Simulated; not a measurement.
# MoO4: results and run times by method

MoO4 has 5 atoms, and is taken here with a charge of −1 and with spin multiplicity 4, which need not be its ground state. A run at the PBE0-D4/def2-SVPD level (126 basis functions) needed 5.6 s, on 4 threads of an AMD EPYC 9R45 (Zen 5).

Neighbour distances: Mo–O 1.72 to 1.99 Å. Single points, computed with an electronic-structure code. Settings: unrestricted; core potential. Hardware for each run: 4 threads of an AMD EPYC 9R45 (Zen 5).

| Method | Basis | Energy (hartree) | Wall time | Notes |
| --- | --- | --- | --- | --- |
| LDA | def2-TZVPPD | −367.10622 | 3.3 s |  |
| PBE-D4 | def2-TZVPPD | −369.08198 | 4.6 s |  |
| r²SCAN-D4 | def2-TZVPPD | −369.23155 | 13 s |  |
| B3LYP-D4 | def2-TZVPPD | −369.34537 | 7.8 s |  |
| PBE0-D4 | def2-SVPD (126 functions) | −368.60524 | 5.6 s |  |
| ωB97M-V | def2-TZVPPD | −369.12532 | 36 s |  |
| B2PLYP | def2-TZVPPD | −369.04669 | 10 s | 4 frozen orbitals |

No ratio to PBE-D4/def2-TZVPPD is drawn for the higher levels, because of different settings or searches for a lower state.

The PBE0-D4/def2-SVPD run was launched with `dft run input.yaml --threads 4 --pin off --max-ram 10240MiB --backend cpu --events-out ev --progress --plain --runs-dir out`.

Times are wall-clock times, each measured once on a host shared with other jobs, which makes it rough. The program was a development build of December 2026, and later builds may differ in speed. Unless noted, its times include a search for a lower state from other starts. The results hold for the settings shown, and need not be converged.
